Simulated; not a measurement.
# The cost of calculations on Ag4O3

Ag4O3 has 7 atoms, and is taken here with a charge of −1 and with spin multiplicity 2. A run at the RPA@PBE/def2-TZVPD level (280 basis functions) finished in 35 s, on 4 threads of an Arm Neoverse V1, building on an earlier run. Every run below took under five minutes.

Neighbour distances: Ag–Ag 2.64 to 3.58 Å, Ag–O 2.05 to 2.36 Å, O–O 1.33 Å. Single points, computed with an electronic-structure code. Settings: unrestricted; no search from other starts. Each one ran with 4 threads of an Arm Neoverse V1.

| Method | Basis | Energy (hartree) | Correlation energy (hartree) | Wall time | Notes |
| --- | --- | --- | --- | --- | --- |
| PBE-D4 | def2-TZVPD (280 functions) | −813.60344 | – | 13 s | core potential; started from an earlier run; also forces |
| r²SCAN-D4 | def2-TZVPD (280 functions) | −813.84570 | – | 36 s | core potential; started from an earlier run |
| HF | STO-3G (123 functions) | −20807.85325 | – | 44 s |  |
| B3LYP-D4 | def2-TZVPD (280 functions) | −813.96422 | – | 97 s | core potential; started from an earlier run |
| PBE0-D4 | def2-TZVPD (280 functions) | −813.46753 | – | 39 s | core potential; started from an earlier run |
| MP2 | def2-TZVPD (280 functions) | −811.72519 | −2.67668 | 36 s | 3 frozen orbitals; core potential; started from an earlier run |
| RPA@PBE | def2-TZVPD (280 functions) | −812.55987 | −3.72070 | 35 s | 3 frozen orbitals; core potential; started from an earlier run |

No ratio to PBE-D4/def2-TZVPD is drawn for the higher levels, since the runs differ in settings. The highest filled level lies above zero in at least one run, where the extra charge is then held only by the finite basis. ⟨S²⟩ of the unrestricted determinant reaches 3.61, against 0.75 for a pure spin state.

The RPA@PBE/def2-TZVPD run was launched with `dft run in.yaml --threads 4 --pin off --events-out ev --progress --plain --max-ram 4787MiB`.

Each time is the wall time of a single run on a shared host, where other jobs can slow it. The times of the program are those of a development build of December 2026. The results hold for the settings shown, and need not be converged.
